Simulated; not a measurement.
# What PBE and r²SCAN cost for Hf3B4

The system is a crystal of composition Hf3B4. A run at the r²SCAN level (7 atoms, 12×12×12 k mesh) needed 84 s, on 1 thread of an Arm Neoverse V2. Every run below took under five minutes.

Cell: 7 atoms, space group R-3m, edges of 9.803 Å, angles of 18.5°, 11.86 Å³ per atom. Single points with forces and stress, run with an electronic-structure code. Settings: a 12×12×12 k mesh; no spin polarisation. Hardware for each run: 1 thread of an Arm Neoverse V2.
- PBE (plane waves to 420 eV with PAW; also bands on a path, DOS, Bader charges and populations): 3.2 min; no gap, pressure 0.0 GPa, largest force 0.001 eV/Å
- r²SCAN (plane waves to 500 eV with PAW): 84 s; no gap, pressure −1.7 GPa, largest force 0.022 eV/Å

No cost ratio is given, since the runs differ in settings.

The r²SCAN run was launched with `dft run input.yaml --threads 1 --pin off --max-ram 2560MiB --backend cpu --events-out ev --progress --plain --runs-dir out`.

Times are wall-clock times, each measured once on a shared host, where other jobs can slow it. The program was a development build of December 2026, and later builds may differ in speed. Results belong to these settings; their convergence is not shown here.
